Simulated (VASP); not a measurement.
# What PBE and r²SCAN cost for ScHBr

The system is a crystal of composition ScHBr. A run at the r²SCAN level (6 atoms, 10×9×4 k mesh) finished in 13 min in VASP, with 1 MPI rank on an Intel Xeon.

Starting cell: 6 atoms, space group Pmmn, edges of 3.544, 3.947 and 8.684 Å, angles of 90°, 20.25 Å³ per atom. Relaxation of the atoms, run with VASP 6.6.1. Settings: plane waves to 450 eV with PAW (Br, H, Sc_sv); an 8×7×3 k mesh; no spin polarisation. PBE took 7.3 min with 1 MPI rank on an AMD EPYC (Zen 5). Result: no gap.

Another cell: 6 atoms, space group Pmmn, edges of 3.553, 3.957 and 8.705 Å, angles of 90°, 20.39 Å³ per atom. Single point with forces, stress and fields on a grid, run with VASP 6.6.1. Settings: plane waves to 550 eV with PAW (Br, H, Sc_sv); a 10×9×4 k mesh; no spin polarisation. r²SCAN took 13 min with 1 MPI rank on an Intel Xeon. Result: no gap, pressure −0.2 GPa, largest force 1.064 eV/Å.

The forces show that the atoms are well away from equilibrium. The time of r²SCAN includes a first step with PBE, which took 4.2 min.

Each step of the r²SCAN run was launched with `mpirun -np 1 vasp_std > vasp.out`.

Times are wall-clock times, each measured once on a shared host, where other jobs can slow it. The results hold for the settings shown, and need not be converged.
